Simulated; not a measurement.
# C3BN3O3 at 8 levels of theory: results, times and hardware

C3BN3O3 has 10 atoms, and is taken here with a charge of +1 and with spin multiplicity 2. A run at the CCSD(T)/def2-TZVPP level (310 basis functions) needed 85 s, on one NVIDIA H100 GPU and 2 threads of an AMD EPYC 7R13 (Zen 3).

Neighbour distances: C–O 1.16 Å, C–N 1.20 Å, B–N 1.42 Å. Single points, computed with an electronic-structure code. Settings: unrestricted. Hardware for each run: one NVIDIA H100 GPU and 2 threads of an AMD EPYC 7R13 (Zen 3).

| Method | Basis | Energy (hartree) | Correlation energy (hartree) | Wall time | Notes |
| --- | --- | --- | --- | --- | --- |
| PBE-D4 | def2-TZVPP (310 functions) | −528.51597 | – | 18 s |  |
| r²SCAN-D4 | def2-TZVPP (310 functions) | −528.80915 | – | 13 s |  |
| B3LYP-D4 | def2-TZVPP (310 functions) | −529.07507 | – | 9.1 s |  |
| PBE0-D4 | def2-TZVPP (310 functions) | −528.47089 | – | 19 s |  |
| ωB97M-V | def2-TZVPP (310 functions) | −528.90590 | – | 28 s |  |
| B2PLYP | def2-TZVPP (310 functions) | −528.67927 | – | 34 s | 10 frozen orbitals |
| MP2 | def2-QZVPP (570 functions) | −528.05379 | −1.82055 | 33 s | 10 frozen orbitals |
| CCSD(T) | def2-TZVPP (310 functions) | −528.01333 | −1.80186 | 85 s | 10 frozen orbitals |

No ratio to PBE-D4/def2-TZVPP is drawn for the higher levels, because of different settings or searches for a lower state. ⟨S²⟩ of the unrestricted determinant reaches 0.93, against 0.75 for a pure spin state. The T1 diagnostic reaches 0.046, so coupled cluster is less dependable here than usual.

The CCSD(T)/def2-TZVPP run was launched with `dft run in.yaml --threads 2 --pin off --events-out ev --progress --plain --max-ram 20480MiB --backend cuda --devices 0, --max-vram 18GiB`.

Times are wall-clock times, each measured once on a shared host, where other jobs can slow it. Other jobs may have used the GPU too. The program was a development build of December 2026, and later builds may differ in speed. Unless noted, its times include a search for a lower state from other starts. The results hold for the settings shown, and need not be converged.
